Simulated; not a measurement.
# The cost of calculations on Al6H12O15

Al6H12O15 has 33 atoms, and is taken here with a charge of +1 and with spin multiplicity 2. A run at the B3LYP-D4/def2-TZVP level (759 basis functions) took 26 s, on one NVIDIA H100 GPU and 2 threads of an AMD EPYC 7R13 (Zen 3), building on an earlier run. Every run below took under a minute.

Neighbour distances: Al–Al 2.69 to 2.85 Å, Al–O 1.71 to 1.99 Å, O–H 0.97 to 1.02 Å. Single points, computed with an electronic-structure code. Settings: def2-TZVP (759 functions); unrestricted; no search from other starts; density fitting. Each run used one NVIDIA H100 GPU and 2 threads of an AMD EPYC 7R13 (Zen 3).

| Method | Energy (hartree) | Wall time | Notes |
| --- | --- | --- | --- |
| PBE-D4 | −2589.77949 | 20 s | started from an earlier run |
| B3LYP-D4 | −2591.92967 | 26 s | started from an earlier run |
| PBE0-D4 | −2589.86904 | 35 s |  |

No ratio to PBE-D4 is drawn for B3LYP-D4 or PBE0-D4, because of different settings or a start from an earlier run.

The B3LYP-D4 run was launched with `dft run in.yaml --threads 2 --pin off --events-out ev --progress --plain --max-ram 32768MiB --backend cuda --devices 0, --max-vram 18GiB`.

Times are wall-clock times, each measured once on a host shared with other jobs, which makes it rough. Other jobs may have used the GPU too. The times of the program are those of a development build of December 2026. Results belong to these settings; their convergence is not shown here.
